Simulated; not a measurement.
# C2H6AlNS: results and run times by method

C2H6AlNS has 11 atoms, and is taken here as neutral and with spin multiplicity 1. A run at the CCSD(T)/def2-TZVPP level (261 basis functions) needed 2.0 min, on 4 threads of an Arm Neoverse V2. Every run below took under five minutes.

Neighbour distances include: Al–S 2.20 Å, Al–N 1.92 Å, Al–C 1.96 Å, C–N 1.29 Å. Single points, computed with an electronic-structure code. Each run used 4 threads of an Arm Neoverse V2.

| Method | Basis | Energy (hartree) | Correlation energy (hartree) | HOMO–LUMO gap (eV) | Dipole (D) | Wall time | Notes |
| --- | --- | --- | --- | --- | --- | --- | --- |
| PBE-D4 | def2-TZVPP (261 functions) | −774.82846 | – | 3.53 | 4.77 | 2.5 s | also forces |
| r²SCAN-D4 | def2-TZVPP (261 functions) | −775.17489 | – | 4.03 | 4.91 | 4.6 s | also forces |
| PBE0-D4 | def2-TZVPP (261 functions) | −774.89703 | – | 5.88 | – | 3.2 s |  |
| ωB97M-V | def2-TZVPP (261 functions) | −775.20621 | – | 10.33 | 4.83 | 12 s | also forces |
| ωB97X-V | def2-TZVPP (261 functions) | −775.16513 | – | 10.58 | – | 8.0 s |  |
| B2PLYP | def2-TZVPP (261 functions) | −774.94458 | – | – | – | 6.0 s | 13 frozen orbitals |
| MP2 | def2-QZVPP (491 functions) | −774.10979 | −0.84243 | – | – | 19 s | 13 frozen orbitals |
| CCSD(T) | def2-TZVPP (261 functions) | −774.11521 | −0.87237 | – | – | 2.0 min | 13 frozen orbitals |

With matching settings and hardware, r²SCAN-D4/def2-TZVPP took about 1.9 times as long as PBE-D4/def2-TZVPP, and ωB97M-V/def2-TZVPP about 4.7 times. No ratio to PBE-D4/def2-TZVPP is drawn for the other higher levels, since the runs differ in settings.

The CCSD(T)/def2-TZVPP run was launched with `dft run in.yaml --threads 4 --pin off --events-out ev --progress --plain --max-ram 10444MiB`.

Each time is the wall time of a single run on a host shared with other jobs, which makes it rough. The program was a development build of December 2026, and later builds may differ in speed. Unless noted, its times include a search for a lower state from other starts. The results hold for the settings shown, and need not be converged.
